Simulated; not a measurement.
# What PBE and r²SCAN cost for Ba2RuN3

The system is a periodic cell of composition Ba2RuN3. A run at the r²SCAN level (24 atoms, 6×6×3 k mesh) needed 29 min, on 2 threads of an Arm Neoverse N1.

Cell: 24 atoms, space group Cmce, edges of 6.678, 6.678 and 13.137 Å, angles of 90°, 90° and 126.6°, 19.59 Å³ per atom. Single points with forces, stress, populations and field gradients, computed with an electronic-structure code. Settings: a 6×6×3 k mesh; spin-polarised. Hardware for each run: 2 threads of an Arm Neoverse N1.
- PBE (plane waves to 420 eV with PAW): 12 min; no gap, pressure −2.1 GPa, largest force 0.339 eV/Å, net moment 0.00 μB
- r²SCAN (plane waves to 500 eV with PAW; also fields on a grid): 29 min; no gap, pressure −3.4 GPa, largest force 0.619 eV/Å, net moment 2.58 μB

No cost ratio is given, since the runs differ in settings.

The r²SCAN run was launched with `dft run input.yaml --threads 2 --pin off --max-ram 5120MiB --backend cpu --events-out ev --progress --plain --runs-dir out`.

Times are wall-clock times, each measured once on a host shared with other jobs, which makes it rough. The program was a development build of December 2026, and later builds may differ in speed. With spin, its times can include a search for a lower state. Some runs may not have reached the lowest state. The results hold for the settings shown, and need not be converged.
